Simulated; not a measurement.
# What PBE and CCSD(T) cost for C7H5ClO2

C7H5ClO2 (SMILES O=C(O)c1ccccc1Cl) has 15 atoms, and is taken here as neutral and with spin multiplicity 1. A run at the CCSD(T)/cc-pVDZ level (160 basis functions) took 1.9 min, on 4 threads of an Arm Neoverse V1. Every run below took under five minutes.

Neighbour distances include: C–Cl 1.73 Å, C–O 1.20 to 1.36 Å, C–C 1.38 to 1.49 Å, O–H 0.97 Å. Single points, computed with an electronic-structure code. Each one ran with 4 threads of an Arm Neoverse V1.

| Method | Basis | Energy (hartree) | Dipole (D) | Wall time | Notes |
| --- | --- | --- | --- | --- | --- |
| PBE-D4 | def2-TZVPP | −879.93764 | 2.98 | 7.6 s | also forces |
| r²SCAN-D4 | def2-TZVPP | −880.35120 | 3.16 | 15 s | also forces |
| B3LYP-D4 | def2-TZVPP | −880.64346 | 3.17 | 18 s | also forces |
| PBE0-D4 | def2-TZVPP | −879.98483 | 3.18 | 17 s | also forces |
| ωB97M-V | def2-TZVPP | −880.44177 | 3.16 | 38 s | also forces |
| B2PLYP | def2-TZVPP | −880.14182 | – | 23 s |  |
| MP2 | cc-pVTZ (365 functions) | −879.14243 | – | 17 s |  |
| CCSD(T) | cc-pVDZ (160 functions) | −878.77773 | – | 1.9 min |  |

At the same numerical settings on the same kind of machine, r²SCAN-D4/def2-TZVPP took about 2.0 times as long as PBE-D4/def2-TZVPP, and ωB97M-V/def2-TZVPP about 4.9 times. No ratio to PBE-D4/def2-TZVPP is drawn for B2PLYP/def2-TZVPP, MP2/cc-pVTZ or CCSD(T)/cc-pVDZ, since the runs differ in settings.

The CCSD(T)/cc-pVDZ run was launched with `dft run input.yaml --threads 4 --pin off --max-ram 11264MiB --backend cpu --events-out ev --progress --plain --runs-dir out`.

Times are wall-clock times, each measured once on a shared host, where other jobs can slow it. The times of the program are those of a development build of December 2026. Unless noted, its times include a search for a lower state from other starts. The results hold for the settings shown, and need not be converged.
